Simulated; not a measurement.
# Timings for LiSiNO: PBE and r²SCAN

The system is a crystal of composition LiSiNO. A run at the r²SCAN level (16 atoms, 5×4×5 k mesh) finished in 25 s, on 1 thread of an Intel Xeon 6975P-C (Granite Rapids). Every run below took under a minute.

Cell: 16 atoms, space group Pca2_1, edges of 5.181, 6.341 and 4.742 Å, angles of 90°, 9.74 Å³ per atom. Single points with forces, stress, populations and field gradients, run with an electronic-structure code. Settings: a 5×4×5 k mesh; no spin polarisation. Each one ran with 1 thread of an Intel Xeon 6975P-C (Granite Rapids).

| Method | Basis | Gap (eV) | Pressure (GPa) | Largest force (eV/Å) | Wall time |
| --- | --- | --- | --- | --- | --- |
| PBE | PAW, 420 eV | 5.57 | 5.0 | 0.353 | 14 s |
| r²SCAN | PAW, 500 eV | 6.21 | 0.0 | 0.122 | 25 s |

No cost ratio is given, since the runs differ in settings.

The r²SCAN run was launched with `dft run input.yaml --threads 1 --pin off --max-ram 3072MiB --backend cpu --events-out ev --progress --plain --runs-dir out`.

Each time is the wall time of a single run on a host shared with other jobs, which makes it rough. The times of the program are those of a development build of December 2026. Gaps are read on the k mesh, which can miss the band edges. Results belong to these settings; their convergence is not shown here.
